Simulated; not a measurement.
# The cost of calculations on Ga13Sb11F6

Ga13Sb11F6 has 30 atoms, and is taken here as neutral and with spin multiplicity 3, which need not be its ground state. A run at the PBE0-D4/def2-SVP level (786 basis functions) needed 20 s, on one NVIDIA H100 GPU and 11 threads of an AMD EPYC 7R13 (Zen 3).

Neighbour distances: Sb–Sb 2.88 Å, Ga–Sb 2.55 to 3.15 Å, Ga–Ga 2.90 to 3.05 Å, Ga–F 1.78 to 2.03 Å. Single points, computed with an electronic-structure code. Settings: def2-SVP (786 functions); unrestricted; no search from other starts; density fitting; core potential. Each run used one NVIDIA H100 GPU and 11 threads of an AMD EPYC 7R13 (Zen 3).

| Method | Energy (hartree) | Wall time | Notes |
| --- | --- | --- | --- |
| PBE-D4 | −28258.33635 | 8.0 s | started from an earlier run |
| PBE0-D4 | −28258.90840 | 20 s |  |

No cost ratio is given, since the runs differ in settings.

The PBE0-D4 run was launched with `dft run in.yaml --threads 11 --pin off --events-out ev --progress --plain --max-ram 110592MiB --backend cuda --devices 0, --max-vram 75GiB`.

Each time is the wall time of a single run on a shared host, where other jobs can slow it. The program was a development build of December 2026, and later builds may differ in speed. The results hold for the settings shown, and need not be converged.
